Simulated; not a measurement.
# Ca7: results and run times by method

Ca7 has 7 atoms, and is taken here with a charge of +1 and with spin multiplicity 2. A run at the PBE-QIDH/def2-TZVP level (252 basis functions) finished in 2.1 min, on 4 threads of an Arm Neoverse V1, building on an earlier run. Every run below took under five minutes.

Neighbour distances: Ca–Ca 3.66 to 3.94 Å. Single points, computed with an electronic-structure code. Settings: def2-TZVP (252 functions); unrestricted; no search from other starts; started from an earlier run. Hardware for each run: 4 threads of an Arm Neoverse V1.

| Method | Energy (hartree) | Wall time | Notes |
| --- | --- | --- | --- |
| LDA | −4730.05205 | 25 s |  |
| PBE | −4741.36510 | 56 s | also forces |
| r²SCAN | −4742.62563 | 3.0 min |  |
| PBE0 | −4741.66971 | 65 s |  |
| PBE-QIDH | −4740.95103 | 2.1 min | 35 frozen orbitals |

No ratio to PBE is drawn for r²SCAN, PBE0 or PBE-QIDH, since the runs differ in settings. ⟨S²⟩ of the unrestricted determinant reaches 1.96, against 0.75 for a pure spin state.

The PBE-QIDH run was launched with `dft run in.yaml --threads 4 --pin off --events-out ev --progress --plain --max-ram 4787MiB`.

Each time is the wall time of a single run on a host shared with other jobs, which makes it rough. The times of the program are those of a development build of December 2026. The results hold for the settings shown, and need not be converged.
